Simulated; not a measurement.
How long does CCSD(T) take for C2H3Te?

C2H3Te has 6 atoms, and is taken here with a charge of −1 and with spin multiplicity 1. A run at the CCSD(T)/def2-TZVPPD level (184 basis functions) needed 1.7 min, on 2 threads of an Arm Neoverse V1. Every run below took under five minutes.

Neighbour distances: C–Te 2.03 Å, C–C 1.50 Å, C–H 1.10 Å. Single points, computed with an electronic-structure code. Settings: def2-TZVPPD (184 functions); core potential. Hardware for each run: 2 threads of an Arm Neoverse V1.

Method     Energy (hartree)  Correlation energy (hartree)  HOMO–LUMO gap (eV)  Wall time  Notes
PBE-D4     −345.91105        –                             –                   3.1 s
r²SCAN-D4  −346.07273        –                             –                   7.0 s
B3LYP-D4   −346.12137        –                             –                   3.9 s
PBE0-D4    −345.93116        –                             2.87                3.3 s
ωB97M-V    −345.94606        –                             –                   14 s
CCSD(T)    −345.26641        −0.82880                      –                   1.7 min    6 frozen orbitals

With matching settings and hardware, r²SCAN-D4 took about 2.3 times as long as PBE-D4, ωB97M-V about 4.4 times and CCSD(T) about 34 times. The highest filled level lies above zero in at least one run, where the extra charge is then held only by the finite basis.

The CCSD(T) run was launched with:
    dft run in.yaml --threads 2 --pin off --events-out ev --progress --plain --max-ram 4352MiB

Each time is the wall time of a single run on a host shared with other jobs, which makes it rough. The program was a development build of December 2026, and later builds may differ in speed. Unless noted, its times include a search for a lower state from other starts. The results hold for the settings shown, and need not be converged.
